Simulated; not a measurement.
# Timings for LiFeF3: PBE and r²SCAN

The system is a crystal of composition LiFeF3. A run at the r²SCAN+U level (10 atoms, 8×8×6 k mesh) took 1.9 min, on 8 threads of an Intel Xeon 6975P-C (Granite Rapids). Every run below took under five minutes.

Cell: 10 atoms, space group Cmc2_1, edges of 7.372, 7.372 and 5.014 Å, angles of 90°, 90° and 154.3°, 11.80 Å³ per atom. Single points with forces, stress, bands on a path and populations, computed with an electronic-structure code. Settings: an 8×8×6 k mesh; spin-polarised. Each run used 8 threads of an Intel Xeon 6975P-C (Granite Rapids).

| Method | Basis | Gap (eV) | Pressure (GPa) | Largest force (eV/Å) | Net moment (μB) | Wall time | Notes |
| --- | --- | --- | --- | --- | --- | --- | --- |
| PBE+U | PAW, 420 eV | 4.70 | 0.6 | 0.108 | 8.00 | 95 s | U = 7.3 eV on Fe |
| r²SCAN+U | PAW, 500 eV | 3.36 | −4.4 | – | 8.00 | 1.9 min | U = 3.3 eV on Fe |

No ratio is drawn from the two times, since the runs differ in settings.

The r²SCAN+U run was launched with `dft run input.yaml --threads 8 --pin off --max-ram 20480MiB --backend cpu --events-out ev --progress --plain --runs-dir out`.

Each time is the wall time of a single run on a host shared with other jobs, which makes it rough. The times of the program are those of a development build of December 2026. With spin, its times can include a search for a lower state. Gaps are read on the k mesh, which can miss the band edges. Some runs may not have reached the lowest state. The results hold for the settings shown, and need not be converged.
